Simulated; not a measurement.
# C4H10W: results and run times by method

C4H10W has 15 atoms, and is taken here as neutral and with spin multiplicity 1. A run at the CCSD(T)/def2-TZVP level (224 basis functions) finished in 7.4 min, on 4 threads of an Arm Neoverse V2, building on an earlier run.

Neighbour distances: W–C 1.76 to 2.11 Å, C–H 1.10 to 1.12 Å. Single points, computed with an electronic-structure code. Settings: def2-TZVP (224 functions); no search from other starts; core potential; started from an earlier run. Hardware for each run: 4 threads of an Arm Neoverse V2.

| Method | Energy (hartree) | Correlation energy (hartree) | HOMO–LUMO gap (eV) | Wall time | Notes |
| --- | --- | --- | --- | --- | --- |
| PBE-D4 | −225.37084 | – | 3.34 | 2.1 s |  |
| r²SCAN-D4 | −225.47948 | – | 3.66 | 4.8 s |  |
| B3LYP-D4 | −225.59157 | – | 4.84 | 3.1 s |  |
| r²SCANh-D4 | −225.44406 | – | 4.40 | 5.5 s |  |
| ωB97M-V | −225.32754 | – | 9.49 | 11 s |  |
| RPA@PBE | −225.31065 | −1.74633 | – | 6.5 s | 4 frozen orbitals |
| CCSD(T) | −224.83064 | −1.19825 | – | 7.4 min | 4 frozen orbitals |

No ratio to PBE-D4 is drawn for the higher levels, because of a start from an earlier run.

The CCSD(T) run was launched with `dft run in.yaml --threads 4 --pin off --events-out ev --progress --plain --max-ram 4787MiB`.

Times are wall-clock times, each measured once on a shared host, where other jobs can slow it. The times of the program are those of a development build of December 2026. Results belong to these settings; their convergence is not shown here.
